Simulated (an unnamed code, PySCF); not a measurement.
What CCSD(T) cost for C5H5BF2

C5H5BF2 (SMILES FB(F)C1C=CC=C1) has 13 atoms, and is taken here as neutral and with spin multiplicity 1. A run at the CCSD(T)/def2-SVP level (137 basis functions) finished in 28 s in the unnamed code, on 4 threads of an Arm Neoverse V1.

Neighbour distances: B–F 1.32 Å, C–C 1.36 to 1.50 Å, B–C 1.58 Å, C–H 1.09 to 1.10 Å. NMR calculations, computed with PySCF 2.14.0 (with in-house routines). Settings: pcSseg-1 (161 functions); density fitting; continuum solvent, dichloromethane. Each one ran with 1 thread of an Intel Xeon Platinum 8259CL (Cascade Lake).

Method  Mean C shielding (ppm)  Mean H shielding (ppm)  HOMO–LUMO gap (eV)
revPBE  60.3                    24.97                   3.92
PBE0    60.8                    24.82                   5.84

Another geometry was used too. Neighbour distances: B–F 1.32 to 1.33 Å, C–C 1.36 to 1.51 Å, B–C 1.58 Å, C–H 1.09 to 1.10 Å. Single points, computed with the unnamed code. Each one ran with 4 threads of an Arm Neoverse V1.

Method   Basis                       Energy (hartree)  Correlation energy (hartree)  Wall time  Notes
MP2      def2-TZVPP (318 functions)  −417.46283        −1.38248                      8.4 s      8 frozen orbitals
CCSD(T)  def2-SVP (137 functions)    −416.77641        −1.18343                      28 s       8 frozen orbitals

No cost ratio is given, since the runs differ in settings.

Another geometry was used too. Neighbour distances: B–F 1.32 Å, C–C 1.34 to 1.50 Å, B–C 1.59 Å, C–H 1.07 to 1.10 Å. Single point, computed with the unnamed code. Settings: def2-SVP (137 functions); no search from other starts. r²SCAN-D4 took 1.9 s on 4 threads of an Arm Neoverse V1. Result: energy −417.64117 hartree.

The CCSD(T)/def2-SVP run was launched with:
    dft run input.yaml --threads 4 --pin off --max-ram 7830MiB --events-out events.jsonl --progress --plain --runs-dir runs

Times are wall-clock times, each measured once on a shared host, where other jobs can slow it. The unnamed code was a development build of December 2026, and later builds may differ in speed. Unless noted, its times include a search for a lower state from other starts. Results belong to these settings; their convergence is not shown here.
